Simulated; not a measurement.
How long does CCSD(T) take for Si2H3OClF2?

Si2H3OClF2 (SMILES F[SiH2]O[SiH](F)Cl) has 9 atoms, and is taken here as neutral and with spin multiplicity 1. A run at the CCSD(T)/def2-SVP level (111 basis functions) needed 11 s, on 2 threads of an Intel Xeon Platinum 8259CL (Cascade Lake). Every run below took under a minute.

Neighbour distances: Si–Cl 2.05 Å, Si–F 1.61 to 1.62 Å, Si–O 1.64 to 1.66 Å, Si–H 1.47 to 1.48 Å. Single points, computed with an electronic-structure code. Each one ran with 2 threads of an Intel Xeon Platinum 8259CL (Cascade Lake).

Method   Basis                       Energy (hartree)  Correlation energy (hartree)  HOMO–LUMO gap (eV)  Dipole (D)  Wall time  Notes
PBE0     def2-SVPD (168 functions)   −1314.98318       –                             9.69                0.96        6.9 s      also forces
MP2      def2-TZVPP (261 functions)  −1314.47629       −1.15300                      –                   –           8.4 s      18 frozen orbitals
CCSD(T)  def2-SVP (111 functions)    −1313.50666       −0.92354                      –                   –           11 s       18 frozen orbitals

No ratio to PBE0/def2-SVPD is drawn for MP2/def2-TZVPP or CCSD(T)/def2-SVP, since the runs differ in settings.

Another geometry was used too. Neighbour distances: Si–Cl 1.98 Å, Si–F 1.60 Å, Si–O 1.60 to 1.62 Å, Si–H 1.44 to 1.45 Å. Single point, computed with an electronic-structure code. Settings: def2-SVP (111 functions); no search from other starts. r²SCAN-D4 took 2.0 s on 2 threads of an Intel Xeon Platinum 8259CL (Cascade Lake). Result: energy −1315.41268 hartree, HOMO–LUMO gap 8.64 eV.

The CCSD(T)/def2-SVP run was launched with:
    dft run input.yaml --threads 2 --pin off --max-ram 4350MiB --events-out events.jsonl --progress --plain --runs-dir runs

Each time is the wall time of a single run on a host shared with other jobs, which makes it rough. The times of the program are those of a development build of December 2026. Unless noted, its times include a search for a lower state from other starts. The results hold for the settings shown, and need not be converged.
